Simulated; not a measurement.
# How long does CCSD(T) take for CH3ClN2?

CH3ClN2 (SMILES CCl.N#N) has 7 atoms, and is taken here as neutral and with spin multiplicity 1. A run at the CCSD(T)/def2-TZVPPD level (213 basis functions) needed 54 s, on 4 threads of an Arm Neoverse V1.

Neighbour distances: C–Cl 1.77 Å, N–N 1.09 Å, C–H 1.09 Å. No bond of normal length joins N2 and CH3Cl, which come within 2.82 Å. Single points, run with an electronic-structure code. Each one ran with 4 threads of an Arm Neoverse V1.

| Method | Basis | Energy (hartree) | Correlation energy (hartree) | HOMO–LUMO gap (eV) | Wall time | Notes |
| --- | --- | --- | --- | --- | --- | --- |
| BLYP-D4 | def2-TZVPPD (213 functions) | −609.67995 | – | – | 1.6 s |  |
| PBE-D4 | def2-TZVPPD (213 functions) | −609.34846 | – | – | 1.3 s |  |
| B97M-V | def2-TZVPPD (213 functions) | −609.57473 | – | – | 6.0 s |  |
| r²SCAN-D4 | def2-TZVPPD (213 functions) | −609.59515 | – | – | 2.9 s |  |
| HF | STO-3G (27 functions) | −601.21658 | – | – | 0.10 s |  |
| HSE06-D4 | def2-TZVPPD (213 functions) | −609.37164 | – | – | 2.2 s |  |
| PBE0-D4 | def2-TZVPPD (213 functions) | −609.38738 | – | 8.05 | 1.9 s |  |
| ωB97M-V | def2-TZVPPD (213 functions) | −609.64131 | – | – | 6.5 s |  |
| B2PLYP | def2-TZVPPD (213 functions) | −609.47451 | – | – | 3.5 s | 8 frozen orbitals |
| MP2 | def2-QZVPPD (367 functions) | −608.95272 | −0.80296 | – | 12 s | 8 frozen orbitals |
| CCSD(T) | def2-TZVPPD (213 functions) | −608.94424 | −0.81292 | – | 54 s | 8 frozen orbitals |

On like hardware and at like settings, ωB97M-V/def2-TZVPPD took about 5.0 times as long as PBE-D4/def2-TZVPPD, B2PLYP/def2-TZVPPD about 2.7 times and CCSD(T)/def2-TZVPPD about 41 times. No ratio to PBE-D4/def2-TZVPPD is drawn for MP2/def2-QZVPPD, since the runs differ in settings.

Neighbour distances at the start: C–Cl 1.80 Å, N–N 1.11 Å, C–H 1.10 Å. No bond of normal length joins N2 and CH3Cl, which come within 2.68 Å. Geometry optimisations, computed with an electronic-structure code. Settings: def2-SVPD (111 functions).

| Method | Energy (hartree) | Correlation energy (hartree) | Dipole (D) | Wall time | Hardware |
| --- | --- | --- | --- | --- | --- |
| PBE0-D4 | −609.06426 | – | 1.93 | 1.7 min | 1 thread, Arm Neoverse V1 |
| MP2 | −608.42852 | −0.63333 | – | 3.6 min | 1 thread, Arm Neoverse N1 |

No cost ratio is given, since the runs differ in hardware.

The CCSD(T)/def2-TZVPPD run was launched with `dft run in.yaml --threads 4 --pin off --events-out ev --progress --plain --max-ram 9574MiB`.

Times are wall-clock times, each measured once on a host shared with other jobs, which makes it rough. The times of the program are those of a development build of December 2026. Unless noted, its times include a search for a lower state from other starts. Results belong to these settings; their convergence is not shown here.
